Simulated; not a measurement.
# C2H9ClGaN at 11 levels of theory: results, times and hardware

C2H9ClGaN (SMILES [CH3][Ga-]([CH3])([NH3+])[Cl]) has 14 atoms, and is taken here as neutral and with spin multiplicity 1. A run at the CCSD(T)/def2-SVP level (137 basis functions) took 19 s, on 4 threads of an Arm Neoverse V2. Every run below took under a minute.

Neighbour distances include: Ga–Cl 2.23 Å, Ga–N 2.15 Å, Ga–C 1.97 Å, N–H 1.01 Å. Single points, computed with an electronic-structure code. Hardware for each run: 4 threads of an Arm Neoverse V2.

| Method | Basis | Energy (hartree) | Correlation energy (hartree) | HOMO–LUMO gap (eV) | Dipole (D) | Wall time | Notes |
| --- | --- | --- | --- | --- | --- | --- | --- |
| BLYP-D4 | def2-TZVPP (309 functions) | −2521.61657 | – | 4.73 | – | 3.0 s |  |
| revPBE-D4 | def2-TZVPP (309 functions) | −2521.36579 | – | 4.92 | – | 3.0 s |  |
| B97M-V | def2-TZVPP (309 functions) | −2521.11375 | – | 5.45 | – | 14 s |  |
| r²SCAN-D4 | def2-TZVPP (309 functions) | −2521.49073 | – | 5.93 | 5.58 | 7.5 s | also forces |
| HSE06-D4 | def2-TZVPP (309 functions) | −2521.03062 | – | 6.23 | – | 6.0 s |  |
| PBE0-D4 | def2-TZVPP (309 functions) | −2521.04801 | – | 6.99 | – | 5.5 s |  |
| ωB97X-V | def2-TZVPP (309 functions) | −2521.32566 | – | 11.17 | – | 13 s |  |
| PBE-QIDH | def2-TZVPP (309 functions) | −2520.60837 | – | – | – | 9.5 s | 17 frozen orbitals |
| MP2 | def2-TZVPP (309 functions) | −2519.36533 | −1.01973 | – | – | 6.5 s | 17 frozen orbitals |
| RPA@PBE | def2-TZVPP (309 functions) | −2519.94244 | −1.66496 | – | – | 9.0 s | 17 frozen orbitals |
| CCSD(T) | def2-SVP (137 functions) | −2518.68933 | −0.90417 | – | – | 19 s | 17 frozen orbitals |

At the same numerical settings on the same kind of machine, PBE-QIDH/def2-TZVPP took about 3.2 times as long as BLYP-D4/def2-TZVPP, MP2/def2-TZVPP about 2.2 times and RPA@PBE/def2-TZVPP about 3.0 times. No ratio to BLYP-D4/def2-TZVPP is drawn for r²SCAN-D4/def2-TZVPP or CCSD(T)/def2-SVP, since the runs differ in settings.

The CCSD(T)/def2-SVP run was launched with `dft run in.yaml --threads 4 --pin off --events-out ev --progress --plain --max-ram 11315MiB`.

Each time is the wall time of a single run on a shared host, where other jobs can slow it. The program was a development build of December 2026, and later builds may differ in speed. Unless noted, its times include a search for a lower state from other starts. The results hold for the settings shown, and need not be converged.
